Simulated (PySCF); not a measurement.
C2H3BrF: results and run times by method

C2H3BrF (SMILES FC=C[BrH+]) has 7 atoms, and is taken here with a charge of +1 and with spin multiplicity 1. A run at the B3LYP-D3(BJ)/def2-TZVP level (159 basis functions) finished in 12 s in PySCF, on 1 thread of an Intel Xeon at 2.5 GHz. Every run below took under a minute.

Neighbour distances include: C–Br 1.90 Å, C–F 1.30 Å, C–C 1.34 Å, Br–H 1.45 Å. Single points, run with PySCF 2.14.0 (with in-house routines). Settings: density fitting. Each run used 1 thread of an Intel Xeon at 2.5 GHz.

Method        Basis                        Energy (hartree)  HOMO–LUMO gap (eV)  Wall time
B3LYP-D3(BJ)  def2-TZVP (159 functions)    −2751.73929       6.27                12 s
LC-ωPBE       aug-pcseg-1 (132 functions)  −2750.83860       11.82               25 s

No cost ratio is given, since the runs differ in settings.

Each time is the wall time of a single run on a host shared with other jobs, which makes it rough. The results hold for the settings shown, and need not be converged.
